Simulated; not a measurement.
# C4H2K: results and run times by method

C4H2K (SMILES [CH][C][C][CH].[K]) has 7 atoms, and is taken here as neutral and with spin multiplicity 2. A run at the r²SCAN-D4/def2-SVP level (90 basis functions) needed 9.4 s, on 2 threads of an AMD EPYC (Zen 3).

Neighbour distances: C–C 1.23 to 1.35 Å, C–H 1.06 Å. No bond of normal length joins C4H2 and K, which come within 3.74 Å. Single points, run with an electronic-structure code. Settings: unrestricted. Hardware for each run: 2 threads of an AMD EPYC (Zen 3).

| Method | Basis | Energy (hartree) | Wall time | Notes |
| --- | --- | --- | --- | --- |
| r²SCAN-D4 | def2-SVP (90 functions) | −753.06967 | 9.4 s | no search from other starts |
| HF | STO-3G (35 functions) | −743.66648 | 4.2 s |  |

No ratio is drawn from the two times, since the runs differ in settings. ⟨S²⟩ of the unrestricted determinant reaches 2.08, against 0.75 for a pure spin state.

The r²SCAN-D4/def2-SVP run was launched with `dft run input.yaml --threads 2 --pin off --max-ram 4350MiB --events-out events.jsonl --progress --plain --runs-dir runs`.

Each time is the wall time of a single run on a shared host, where other jobs can slow it. The times of the program are those of a development build of December 2026. Unless noted, its times include a search for a lower state from other starts. Results belong to these settings; their convergence is not shown here.
